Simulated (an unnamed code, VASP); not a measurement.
# What r²SCAN cost for Tl2P4Te

The system is a crystal of composition Tl2P4Te. A relaxation of cell and atoms at the r²SCAN+rVV10 level (7 atoms, 6×6×6 k mesh) finished in 2.6 min in the unnamed code, on 4 threads of an Arm Neoverse V1.

Starting cell: 7 atoms, space group I-4, edges of 7.219 Å, angles of 135.4°, 135.4° and 64.9°, 26.14 Å³ per atom. Relaxation of cell and atoms, run with the unnamed code. Settings: plane waves to 500 eV with PAW; a 6×6×6 k mesh; no spin polarisation. r²SCAN+rVV10 took 2.6 min on 4 threads of an Arm Neoverse V1. Result: relaxed volume 27.40 Å³/atom, gap 0.64 eV.

The cell is the same as at the start above. Single point with forces and stress, run with VASP 6.6.1. Settings: plane waves to 500 eV with PAW (P, Te, Tl_d); a 6×6×6 k mesh; no spin polarisation; PBEsol with 1 MPI rank on an AMD EPYC (Zen 5). Result: gap 0.24 eV, pressure −0.1 GPa, largest force 0.054 eV/Å.

The r²SCAN+rVV10 run was launched with `dft run input.yaml --threads 4 --pin off --max-ram 4608MiB --backend cpu --events-out ev --progress --plain --runs-dir out`.

Each time is the wall time of a single run on a shared host, where other jobs can slow it. The unnamed code was a development build of December 2026, and later builds may differ in speed. Gaps are read on the k mesh, which can miss the band edges. Results belong to these settings; their convergence is not shown here.
